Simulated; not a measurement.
# MgTe2 at 2 levels of theory: results, times and hardware

The system is a crystal of composition MgTe2. A relaxation of cell and atoms at the r²SCAN+rVV10 level (3 atoms, 6×6×6 k mesh) needed 81 s, on 2 threads of an Arm Neoverse V2. Every run below took under ten minutes.

Starting cell: 3 atoms, space group R-3m, edges of 6.264 Å, angles of 37.9°, 27.70 Å³ per atom. Relaxation of cell and atoms, run with an electronic-structure code. Settings: plane waves to 500 eV with PAW; a 6×6×6 k mesh; no spin polarisation. r²SCAN+rVV10 took 81 s on 2 threads of an Arm Neoverse V2. Result: relaxed volume 29.27 Å³/atom, no gap.

Starting cell: 6 atoms, space group P1, edges of 12.502, 6.233 and 6.301 Å, angles of 37.4°, 37.7° and 37.7°, 27.31 Å³ per atom. Relaxation of cell and atoms, run with an electronic-structure code. Settings: plane waves to 420 eV with PAW; a 4×6×6 k mesh; no spin polarisation. PBEsol took 7.8 min on 2 threads of an Arm Neoverse V2. Result: relaxed volume 29.51 Å³/atom, gap 0.47 eV.

The r²SCAN+rVV10 run was launched with `dft run input.yaml --threads 2 --pin off --max-ram 2211MiB --backend cpu --events-out ev --progress --plain --runs-dir out`.

Each time is the wall time of a single run on a host shared with other jobs, which makes it rough. The program was a development build of December 2026, and later builds may differ in speed. Gaps are read on the k mesh, which can miss the band edges. Results belong to these settings; their convergence is not shown here.
